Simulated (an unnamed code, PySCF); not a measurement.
# C4H8F2O at 4 levels of theory: results, times and hardware

C4H8F2O (SMILES CC(C)(F)OCF) has 15 atoms, and is taken here as neutral and with spin multiplicity 1. A run at the CCSD(T)/def2-SVP level (138 basis functions) needed 15 s in the unnamed code, on 4 threads of an Intel Xeon Platinum 8375C (Ice Lake).

Neighbour distances: C–F 1.39 to 1.41 Å, C–O 1.39 to 1.42 Å, C–C 1.52 Å, C–H 1.11 Å. Single points, run with the unnamed code. Each run used 4 threads of an Intel Xeon Platinum 8375C (Ice Lake).
- MP2 (def2-TZVPP, 329 functions; 7 frozen orbitals): 5.7 s; energy −431.47499 hartree, correlation energy −1.42260 hartree
- CCSD(T) (def2-SVP, 138 functions; 7 frozen orbitals): 15 s; energy −430.74326 hartree, correlation energy −1.20288 hartree

No cost ratio is given, since the runs differ in settings.

Another geometry was used too. Neighbour distances: C–F 1.37 to 1.38 Å, C–O 1.37 to 1.41 Å, C–C 1.52 to 1.53 Å, C–H 1.08 to 1.10 Å. NMR calculation, computed with PySCF 2.14.0 (with in-house routines). Settings: pcSseg-1 (159 functions); density fitting; PBE0. Result: mean C shielding 117.5 ppm, mean H shielding 29.11 ppm, HOMO–LUMO gap 9.98 eV.

Neighbour distances: C–F 1.37 to 1.38 Å, C–O 1.37 to 1.41 Å, C–C 1.52 to 1.53 Å, C–H 1.08 to 1.10 Å. Single point, run with the unnamed code. Settings: def2-SVP (138 functions); no search from other starts. r²SCAN-D4 took 1.2 s on 4 threads of an Intel Xeon Platinum 8375C (Ice Lake). Result: energy −431.60678 hartree.

The CCSD(T)/def2-SVP run was launched with `dft run input.yaml --threads 4 --pin off --max-ram 7830MiB --events-out events.jsonl --progress --plain --runs-dir runs`.

Times are wall-clock times, each measured once on a shared host, where other jobs can slow it. The times of the unnamed code are those of a development build of December 2026. Unless noted, its times include a search for a lower state from other starts. Results belong to these settings; their convergence is not shown here.
